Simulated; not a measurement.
Timings for BSi2H7: PBE, MP2 and more

BSi2H7 has 10 atoms, and is taken here with a charge of +1 and with spin multiplicity 2. A run at the MP2/def2-QZVPP level (407 basis functions) took 47 s, on 2 threads of an Arm Neoverse V1. Every run below took under a minute.

Neighbour distances: Si–Si 2.36 Å, B–Si 1.99 Å, Si–H 1.49 Å, B–H 1.20 Å. Single points, run with an electronic-structure code. Settings: unrestricted. Each run used 2 threads of an Arm Neoverse V1.

Method     Basis                       Energy (hartree)  Correlation energy (hartree)  Wall time  Notes
PBE-D4     def2-TZVPP (213 functions)  −607.30242        –                             9.0 s
r²SCAN-D4  def2-TZVPP (213 functions)  −607.58025        –                             18 s
B3LYP-D4   def2-TZVPP (213 functions)  −607.72038        –                             11 s
PBE0-D4    def2-TZVPP (213 functions)  −607.36969        –                             9.5 s
ωB97M-V    def2-TZVPP (213 functions)  −607.56465        –                             29 s
B2PLYP     def2-TZVPP (213 functions)  −607.37267        –                             13 s       11 frozen orbitals
MP2        def2-TZVPP (213 functions)  −606.59812        −0.32537                      7.0 s      11 frozen orbitals
MP2        def2-QZVPP (407 functions)  −606.63985        −0.34728                      47 s       11 frozen orbitals

No ratio to PBE-D4/def2-TZVPP is drawn for the higher levels, because of different settings or searches for a lower state.

The MP2/def2-QZVPP run was launched with:
    dft run in.yaml --threads 2 --pin off --events-out ev --progress --plain --max-ram 4352MiB

Each time is the wall time of a single run on a shared host, where other jobs can slow it. The program was a development build of December 2026, and later builds may differ in speed. Unless noted, its times include a search for a lower state from other starts. Results belong to these settings; their convergence is not shown here.
